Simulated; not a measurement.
# What PBEsol and HSE06 cost for KZnBr3

The system is a crystal of composition KZnBr3. A run at the HSE06 level (5 atoms, 2×2×2 k mesh) needed 7.6 s, on 4 threads of an Arm Neoverse V1.

Cell: 5 atoms, space group Pm-3m, edges of 5.218 Å, angles of 90°, 28.42 Å³ per atom. Single points with forces and stress, run with an electronic-structure code. Settings: plane waves to 420 eV with PAW; no spin polarisation. Each run used 4 threads of an Arm Neoverse V1.
- PBEsol (4×4×4 mesh): 1.1 s; gap 0.12 eV, pressure −0.8 GPa
- HSE06 (2×2×2 mesh): 7.6 s; gap 1.41 eV, pressure 0.8 GPa

No cost ratio is given, since the runs differ in settings.

Starting cell: 5 atoms, space group Pm-3m, edges of 5.172 Å, angles of 90°, 27.67 Å³ per atom. Relaxation of cell and atoms, computed with an electronic-structure code. Settings: plane waves to 500 eV with PAW; a 4×4×4 k mesh; no spin polarisation. r²SCAN+rVV10 took 17 s on 2 threads of an AMD EPYC 7R13 (Zen 3). Result: relaxed volume 27.79 Å³/atom, gap 0.84 eV.

The HSE06 run was launched with `dft run input.yaml --threads 4 --pin off --max-ram 4608MiB --backend cpu --events-out ev --progress --plain --runs-dir out`.

Each time is the wall time of a single run on a host shared with other jobs, which makes it rough. The program was a development build of December 2026, and later builds may differ in speed. Gaps are read on the k mesh, which can miss the band edges. Results belong to these settings; their convergence is not shown here.
